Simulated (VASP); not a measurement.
# The cost of calculations on Lu

The system is a crystal of composition Lu. A relaxation of cell and atoms at the r²SCAN level (2 atoms, 6×6×6 k mesh) needed 48 min in VASP, with 1 MPI rank on an Intel Xeon.

Starting cell: 2 atoms, space group Fd-3m, edges of 4.766 Å, angles of 60°, 38.27 Å³ per atom. Relaxations of cell and atoms, run with VASP 6.6.1. Settings: no spin polarisation.

| Method | Basis | k mesh | Relaxed volume (Å³/atom) | Gap (eV) | Wall time | Hardware |
| --- | --- | --- | --- | --- | --- | --- |
| PBE | PAW (Lu), 600 eV | 12×12×12 | 50.50 | none | 12 min | 1 MPI rank, AMD EPYC 9R45 (Zen 5) |
| r²SCAN | PAW (Lu), 600 eV | 6×6×6 | 49.99 | none | 48 min | 1 MPI rank, Intel Xeon |
| r²SCAN | PAW (Lu), 660 eV | 7×7×7 | 50.48 | none | 33 min | 1 MPI rank, Intel Xeon |

No ratio to PBE is drawn for r²SCAN (6×6×6 mesh) or r²SCAN (7×7×7 mesh), since the runs differ in hardware and settings. The time of r²SCAN (6×6×6 mesh) includes a first step with PBE, which took 39 s. The time of r²SCAN (7×7×7 mesh) includes a first relaxation with PBE, which took 9.7 min.

Each step of the r²SCAN (6×6×6 mesh) run was launched with `mpirun -np 1 vasp_std > vasp.out`.

Each time is the wall time of a single run on a shared host, where other jobs can slow it. Results belong to these settings; their convergence is not shown here.
